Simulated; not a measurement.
What PBE and CCSD(T) cost for C2H5Na

C2H5Na (SMILES C[CH2][Na]) has 8 atoms, and is taken here as neutral and with spin multiplicity 1. A run at the CCSD(T)/def2-TZVPP level (164 basis functions) finished in 33 s, on 2 threads of an Arm Neoverse V2. Every run below took under a minute.

Neighbour distances: Na–C 2.33 Å, C–C 1.52 Å, C–H 1.10 Å. Single points, computed with an electronic-structure code. Settings: def2-TZVPP (164 functions). Each one ran with 2 threads of an Arm Neoverse V2.

Method     Energy (hartree)  Correlation energy (hartree)  HOMO–LUMO gap (eV)  Wall time  Notes
PBE-D4     −241.27258        –                             –                   2.1 s
r²SCAN-D4  −241.41417        –                             –                   3.6 s
B3LYP-D4   −241.52945        –                             –                   2.7 s
PBE0-D4    −241.29785        –                             2.96                2.6 s
ωB97M-V    −241.42903        –                             –                   8.0 s
CCSD(T)    −241.06722        −0.59618                      –                   33 s       3 frozen orbitals

With matching settings and hardware, r²SCAN-D4 took about 1.7 times as long as PBE-D4, ωB97M-V about 3.9 times and CCSD(T) about 16 times.

The CCSD(T) run was launched with:
    dft run in.yaml --threads 2 --pin off --events-out ev --progress --plain --max-ram 4352MiB

Times are wall-clock times, each measured once on a host shared with other jobs, which makes it rough. The program was a development build of December 2026, and later builds may differ in speed. Unless noted, its times include a search for a lower state from other starts. Results belong to these settings; their convergence is not shown here.
